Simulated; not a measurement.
# ZnInGaO4 at 4 levels of theory: results, times and hardware

The system is a crystal of composition ZnInGaO4. A run at the HSE06 level (7 atoms, 6×6×6 k mesh) took 4.9 min, on 4 threads of an Intel Xeon Platinum 8488C (Sapphire Rapids). Every run below took under ten minutes.

Cell: 7 atoms, space group R3m, edges of 8.798 Å, angles of 21.7°, 11.64 Å³ per atom. Single points with forces, stress and bands on a path, computed with an electronic-structure code. Settings: no spin polarisation. Each run used 4 threads of an Intel Xeon Platinum 8488C (Sapphire Rapids).

| Method | Basis | k mesh | Gap (eV) | Pressure (GPa) | Largest force (eV/Å) | Wall time | Notes |
| --- | --- | --- | --- | --- | --- | --- | --- |
| PBE | PAW, 420 eV | 10×10×10 | 1.29 | 7.0 | 0.117 | 11 s |  |
| r²SCAN | PAW, 500 eV | 10×10×10 | 1.77 | 0.0 | 0.002 | 22 s |  |
| HSE06 | PAW, 420 eV | 6×6×6 | 3.01 | 0.1 | 0.182 | 4.9 min |  |
| PBE0 | PAW, 420 eV | 6×6×6 | 3.71 | −0.1 | 0.180 | 2.9 min | also fields on a grid |

No ratio to PBE is drawn for r²SCAN, HSE06 or PBE0, since the runs differ in settings.

Starting cell: 7 atoms, space group R3m, edges of 8.927 Å, angles of 21.7°, 12.17 Å³ per atom. Relaxations of cell and atoms, run with an electronic-structure code. Further output: fields on a grid. Settings: a 9×9×9 k mesh; no spin polarisation.

| Method | Basis | Relaxed volume (Å³/atom) | Gap (eV) | Wall time | Hardware |
| --- | --- | --- | --- | --- | --- |
| PBE | PAW (an earlier set), 420 eV | 12.13 | 1.11 | 73 s | 4 threads, Intel Xeon Platinum 8488C (Sapphire Rapids) |
| r²SCAN | PAW, 500 eV | 11.64 | 1.77 | 9.5 min | 2 threads, Arm Neoverse N1 |

No ratio is drawn from the two times, since the runs differ in hardware and settings.

The HSE06 run was launched with `dft run input.yaml --threads 4 --pin off --max-ram 5529MiB --backend cpu --events-out ev --progress --plain --runs-dir out`.

Times are wall-clock times, each measured once on a shared host, where other jobs can slow it. The times of the program are those of a development build of December 2026. Gaps are read on the k mesh, which can miss the band edges. The results hold for the settings shown, and need not be converged.
